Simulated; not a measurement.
# Timings for Si3NH9S: r²SCAN and PBE0

Si3NH9S (SMILES [SiH3]N([SiH3])[SiH2]S) has 14 atoms, and is taken here as neutral and with spin multiplicity 3, which need not be its ground state. A run at the PBE0/def2-SVPD level (191 basis functions) needed 49 s, on 2 threads of an Intel Xeon Platinum 8259CL (Cascade Lake).

Neighbour distances: Si–S 2.16 Å, Si–N 1.76 to 1.77 Å, S–H 1.36 Å, Si–H 1.50 to 1.51 Å. Single point, computed with an electronic-structure code. Settings: def2-SVPD (191 functions); unrestricted. PBE0 took 49 s on 2 threads of an Intel Xeon Platinum 8259CL (Cascade Lake). Result: energy −1325.70495 hartree.

Another geometry was used too. Neighbour distances: Si–S 2.15 Å, Si–N 1.73 to 1.75 Å, S–H 1.32 Å, Si–H 1.45 to 1.47 Å. Single point, run with an electronic-structure code. Settings: def2-SVP (131 functions); unrestricted; no search from other starts. r²SCAN-D4 took 6.3 s on 2 threads of an Intel Xeon Platinum 8259CL (Cascade Lake). Result: energy −1326.12735 hartree.

The PBE0/def2-SVPD run was launched with `dft run input.yaml --threads 2 --pin off --max-ram 5220MiB --events-out events.jsonl --progress --plain --runs-dir runs`.

Each time is the wall time of a single run on a host shared with other jobs, which makes it rough. The times of the program are those of a development build of December 2026. Unless noted, its times include a search for a lower state from other starts. The results hold for the settings shown, and need not be converged.
